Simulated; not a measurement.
# CH6BFSeSi: results and run times by method

CH6BFSeSi (SMILES F[SiH2]CB[SeH]) has 11 atoms, and is taken here as neutral and with spin multiplicity 1. A run at the CCSD(T)/def2-TZVPP level (267 basis functions) took 5.7 min, on 4 threads of an Arm Neoverse V2. Every run below took under ten minutes.

Neighbour distances include: B–Se 1.92 Å, Si–F 1.60 Å, Si–C 1.87 Å, B–C 1.55 Å. Single points, computed with an electronic-structure code. Each run used 4 threads of an Arm Neoverse V2.

| Method | Basis | Energy (hartree) | Correlation energy (hartree) | HOMO–LUMO gap (eV) | Dipole (D) | Wall time | Notes |
| --- | --- | --- | --- | --- | --- | --- | --- |
| LDA | def2-TZVPP (267 functions) | −2851.72384 | – | 4.29 | – | 1.7 s |  |
| BLYP-D4 | def2-TZVPP (267 functions) | −2857.62839 | – | 4.39 | – | 3.0 s |  |
| B97M-V | def2-TZVPP (267 functions) | −2857.09522 | – | 4.95 | – | 14 s |  |
| r²SCAN-D4 | def2-TZVPP (267 functions) | −2857.51022 | – | 4.91 | 0.82 | 6.5 s | also forces |
| HSE06-D4 | def2-TZVPP (267 functions) | −2857.03349 | – | 5.56 | – | 4.7 s |  |
| PBE0-D4 | def2-TZVPP (267 functions) | −2857.04628 | – | 6.34 | – | 4.6 s |  |
| r²SCANh-D4 | def2-TZVPP (267 functions) | −2857.49900 | – | 5.61 | – | 7.5 s |  |
| B2PLYP | def2-TZVPP (267 functions) | −2857.01103 | – | – | – | 8.0 s | 17 frozen orbitals |
| MP2 | def2-QZVPP (510 functions) | −2855.78434 | −1.27798 | – | – | 32 s | 17 frozen orbitals |
| RPA@PBE | def2-TZVPP (267 functions) | −2855.87995 | −1.50635 | – | – | 7.5 s | 17 frozen orbitals |
| CCSD(T) | def2-TZVPP (267 functions) | −2855.44243 | −1.00038 | – | – | 5.7 min | 17 frozen orbitals |

At the same numerical settings on the same kind of machine, B2PLYP/def2-TZVPP took about 4.7 times as long as LDA/def2-TZVPP, RPA@PBE/def2-TZVPP about 4.4 times and CCSD(T)/def2-TZVPP about 200 times. No ratio to LDA/def2-TZVPP is drawn for r²SCAN-D4/def2-TZVPP or MP2/def2-QZVPP, since the runs differ in settings.

The CCSD(T)/def2-TZVPP run was launched with `dft run in.yaml --threads 4 --pin off --events-out ev --progress --plain --max-ram 10444MiB`.

Each time is the wall time of a single run on a host shared with other jobs, which makes it rough. The program was a development build of December 2026, and later builds may differ in speed. Unless noted, its times include a search for a lower state from other starts. The results hold for the settings shown, and need not be converged.
